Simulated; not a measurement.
# Timings for C2H3CoNO3P: PBE, MP2 and more

C2H3CoNO3P has 11 atoms, and is taken here as neutral and with spin multiplicity 3, which need not be its ground state. A run at the MP2/def2-TZVP level (286 basis functions) took 32 s, on 4 threads of an Arm Neoverse V1, building on an earlier run. Every run below took under five minutes.

Neighbour distances include: Co–P 2.28 Å, Co–N 1.78 Å, Co–C 1.79 Å, N–O 1.18 Å. Single points, run with an electronic-structure code. Settings: unrestricted; no search from other starts. Each run used 4 threads of an Arm Neoverse V1.

| Method | Basis | Energy (hartree) | Correlation energy (hartree) | Wall time | Notes |
| --- | --- | --- | --- | --- | --- |
| PBE-D4 | def2-TZVP (286 functions) | −2082.02043 | – | 9.0 s | started from an earlier run |
| r²SCAN-D4 | def2-TZVP (286 functions) | −2082.54631 | – | 21 s | started from an earlier run |
| HF | STO-3G (60 functions) | −2054.94898 | – | 3.4 s |  |
| PBE0-D4 | def2-TZVP (286 functions) | −2081.96444 | – | 39 s | started from an earlier run |
| r²SCAN0-D4 | def2-TZVP (286 functions) | −2082.37124 | – | 2.1 min | started from an earlier run |
| ωB97X-V | def2-TZVP (286 functions) | −2082.38051 | – | 53 s | started from an earlier run |
| MP2 | def2-TZVP (286 functions) | −2080.59842 | −1.93684 | 32 s | 16 frozen orbitals; started from an earlier run |

No ratio to PBE-D4/def2-TZVP is drawn for the higher levels, because of a start from an earlier run. ⟨S²⟩ of the unrestricted determinant reaches 4.57, against 2.00 for a pure spin state.

The MP2/def2-TZVP run was launched with `dft run in.yaml --threads 4 --pin off --events-out ev --progress --plain --max-ram 4787MiB`.

Each time is the wall time of a single run on a host shared with other jobs, which makes it rough. The program was a development build of December 2026, and later builds may differ in speed. Results belong to these settings; their convergence is not shown here.
